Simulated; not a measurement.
# What PBE and RPA@PBE cost for FeNO3

FeNO3 has 5 atoms, and is taken here with a charge of −1 and with spin multiplicity 1. A run at the RPA@PBE/def2-TZVPD level (205 basis functions) needed 4.1 s, on 4 threads of an Arm Neoverse V2, building on an earlier run. Every run below took under a minute.

Neighbour distances: Fe–O 1.63 Å, Fe–N 1.54 Å. Single points, computed with an electronic-structure code. Settings: no search from other starts. Each one ran with 4 threads of an Arm Neoverse V2.

| Method | Basis | Energy (hartree) | Correlation energy (hartree) | HOMO–LUMO gap (eV) | Wall time | Notes |
| --- | --- | --- | --- | --- | --- | --- |
| PBE-D4 | def2-TZVPD (205 functions) | −1543.78024 | – | 1.45 | 1.5 s | started from an earlier run |
| revPBE-D4 | def2-TZVPD (205 functions) | −1544.12075 | – | 1.47 | 1.5 s | started from an earlier run |
| B97M-V | def2-TZVPD (205 functions) | −1543.83901 | – | 1.66 | 5.5 s | started from an earlier run |
| r²SCAN+rVV10 | def2-TZVPD (205 functions) | −1544.00269 | – | – | 6.0 s | also forces |
| HF | 6-31G (63 functions) | −1540.59525 | – | 10.14 | 0.50 s |  |
| CAM-B3LYP-D4 | def2-TZVPD (205 functions) | −1544.09746 | – | 5.90 | 2.9 s | started from an earlier run |
| HSE06-D4 | def2-TZVPD (205 functions) | −1543.58442 | – | 2.70 | 2.2 s | started from an earlier run |
| PBE0-D4 | def2-TZVPD (205 functions) | −1543.60140 | – | 3.48 | 2.3 s | started from an earlier run |
| PBE-QIDH | def2-TZVPD (205 functions) | −1543.54180 | – | – | 16 s | 9 frozen orbitals; started from an earlier run |
| RPA@PBE | def2-TZVPD (205 functions) | −1543.43639 | −2.64849 | – | 4.1 s | 9 frozen orbitals; started from an earlier run |

No ratio to PBE-D4/def2-TZVPD is drawn for the higher levels, because of different settings or a start from an earlier run.

The RPA@PBE/def2-TZVPD run was launched with `dft run in.yaml --threads 4 --pin off --events-out ev --progress --plain --max-ram 3916MiB`.

Times are wall-clock times, each measured once on a host shared with other jobs, which makes it rough. The program was a development build of December 2026, and later builds may differ in speed. The results hold for the settings shown, and need not be converged.
